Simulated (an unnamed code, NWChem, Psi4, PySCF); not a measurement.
How long does CCSD(T) take for C2H6S?

C2H6S (SMILES CSC) has 9 atoms, and is taken here as neutral and with spin multiplicity 3, which need not be its ground state. A run at the CCSD(T)/cc-pVDZ level (76 basis functions) took 36 s in the unnamed code, on 1 thread of an Arm Neoverse V1.

Neighbour distances: C–S 1.80 Å, C–H 1.09 Å. Single points, computed with the unnamed code. Settings: cc-pVDZ (76 functions); unrestricted. Each one ran with 1 thread of an Arm Neoverse V1.

Method    Energy (hartree)  Correlation energy (hartree)  Wall time  Notes
PBE       −477.52520        –                             12 s
SVWN5     −475.66532        –                             6.3 s
r²SCAN    −477.73474        –                             24 s
HF        −476.55625        –                             3.9 s
HSE06     −477.56180        –                             17 s
PBE0      −477.57409        –                             14 s
ωB97M-V   −477.71861        –                             1.7 min
PBE-QIDH  −477.43405        –                             17 s       7 frozen orbitals
MP2       −476.97613        −0.41988                      3.6 s      7 frozen orbitals
RPA@PBE   −477.25799        −0.73158                      20 s       7 frozen orbitals
CCSD(T)   −477.03930        −0.48305                      36 s       7 frozen orbitals

No ratio to PBE is drawn for the higher levels, because of different settings or searches for a lower state. MP2 gives 87 % of the correlation energy of CCSD(T).

The geometry is the same as above. Single points, computed with Psi4 1.11. Settings: cc-pVDZ (76 functions); unrestricted.

Method  Energy (hartree)  Correlation energy (hartree)  Dipole (D)  Notes
PBE     −477.52520        –                             0.99        also forces
r²SCAN  −477.73476        –                             1.11        also forces
HF      −476.55625        –                             1.14
PBE0    −477.57409        –                             1.09        also forces
B2PLYP  −477.56422        –                             –           7 frozen orbitals; density fitting for correlation
MP2     −476.97613        −0.41988                      –           7 frozen orbitals
MP3     −477.01793        −0.46168                      –           7 frozen orbitals
CCSD    −477.02528        −0.46903                      –           7 frozen orbitals

MP2 gives 90 % of the correlation energy of CCSD.

The geometry is the same as above. Single points, computed with PySCF 2.14.0. Settings: cc-pVDZ (76 functions); unrestricted. Each one ran with 1 thread of an Arm Neoverse V1.

Method   Energy (hartree)  Correlation energy (hartree)  Dipole (D)  Notes
PBE      −477.52520        –                             0.99
r²SCAN   −477.73474        –                             1.11
PBE0     −477.57409        –                             1.09
B2PLYP   −477.56419        –                             –           7 frozen orbitals
CCSD(T)  −477.03930        −0.48305                      –           7 frozen orbitals

The geometry is the same as above. Single points, run with NWChem 7.3.0. Settings: cc-pVDZ (76 functions); unrestricted.

Method   Energy (hartree)  Correlation energy (hartree)  Dipole (D)  Notes
PBE      −477.52520        –                             0.99
M06-L    −477.79471        –                             1.17
HF       −476.55625        –                             1.14
PBE0     −477.57409        –                             1.09
B2PLYP   −477.56419        –                             –           7 frozen orbitals
MP2      −476.97613        −0.41988                      –           7 frozen orbitals
MP3      −477.01793        −0.46168                      –           7 frozen orbitals
CCSD(T)  −477.03930        −0.48305                      –           7 frozen orbitals

MP2 gives 87 % of the correlation energy of CCSD(T).

The CCSD(T) (unnamed code) run was launched with:
    dft run job.yaml --threads 1 --pin off --max-ram 3480MiB --events-out events.jsonl --progress --plain --runs-dir runs

Each time is the wall time of a single run on a shared host, where other jobs can slow it. The times of the unnamed code are those of a development build of December 2026. Unless noted, its times include a search for a lower state from other starts. The results hold for the settings shown, and need not be converged.
